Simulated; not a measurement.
# How long does CCSD(T) take for C5H6OSSi?

C5H6OSSi (SMILES O=Cc1cc([SiH3])cs1) has 14 atoms, and is taken here as neutral and with spin multiplicity 1. A run at the CCSD(T)/def2-SVP level (150 basis functions) needed 72 s, on 2 threads of an Arm Neoverse V2.

Neighbour distances include: C–S 1.72 to 1.74 Å, Si–C 1.88 Å, C–O 1.21 Å, C–C 1.38 to 1.46 Å. Single points, run with an electronic-structure code. Hardware for each run: 2 threads of an Arm Neoverse V2.

| Method | Basis | Energy (hartree) | Correlation energy (hartree) | Wall time | Notes |
| --- | --- | --- | --- | --- | --- |
| MP2 | def2-TZVPP (354 functions) | −955.57203 | −1.31351 | 25 s | 16 frozen orbitals |
| CCSD(T) | def2-SVP (150 functions) | −954.87280 | −1.16080 | 72 s | 16 frozen orbitals |

No cost ratio is given, since the runs differ in settings.

Another geometry was used too. Neighbour distances include: C–S 1.71 to 1.74 Å, Si–C 1.88 Å, C–O 1.21 Å, C–C 1.37 to 1.44 Å. Single point, run with an electronic-structure code. Settings: def2-SVP (150 functions); no search from other starts. r²SCAN-D4 took 4.8 s on 2 threads of an Arm Neoverse V2. Result: energy −956.41519 hartree, HOMO–LUMO gap 3.37 eV.

The CCSD(T)/def2-SVP run was launched with `dft run input.yaml --threads 2 --pin off --max-ram 5220MiB --events-out events.jsonl --progress --plain --runs-dir runs`.

Each time is the wall time of a single run on a shared host, where other jobs can slow it. The times of the program are those of a development build of December 2026. Unless noted, its times include a search for a lower state from other starts. The results hold for the settings shown, and need not be converged.
